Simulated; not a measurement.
# The cost of calculations on CH6GeO3

CH6GeO3 has 11 atoms, and is taken here with a charge of +1 and with spin multiplicity 2. A run at the B97M-V/6-31G* level (100 basis functions) needed 74 s, on 4 threads of an Arm Neoverse V1. Every run below took under five minutes.

Neighbour distances include: Ge–O 1.71 to 1.83 Å, C–O 1.44 Å, Ge–H 1.48 Å, O–H 0.94 to 0.99 Å. The geometry need not be a minimum. Single point, run with an electronic-structure code. Settings: def2-TZVPP (256 functions); unrestricted. revPBE took 21 s on 4 threads of an Arm Neoverse V1. Result: energy −2343.96245 hartree.

Another geometry was used too. Neighbour distances include: Ge–O 1.76 to 1.83 Å, C–O 1.44 Å, Ge–H 1.60 Å, O–H 0.95 to 0.96 Å. The geometry need not be a minimum. Single point with forces, run with an electronic-structure code. Settings: 6-31G* (100 functions); unrestricted. B97M-V took 74 s on 4 threads of an Arm Neoverse V1. Result: energy −2343.29957 hartree.

The B97M-V/6-31G* run was launched with `dft run in.yaml --threads 4 --pin off --events-out ev --progress --plain --max-ram 10444MiB`.

Each time is the wall time of a single run on a host shared with other jobs, which makes it rough. The program was a development build of December 2026, and later builds may differ in speed. Unless noted, its times include a search for a lower state from other starts. The results hold for the settings shown, and need not be converged.
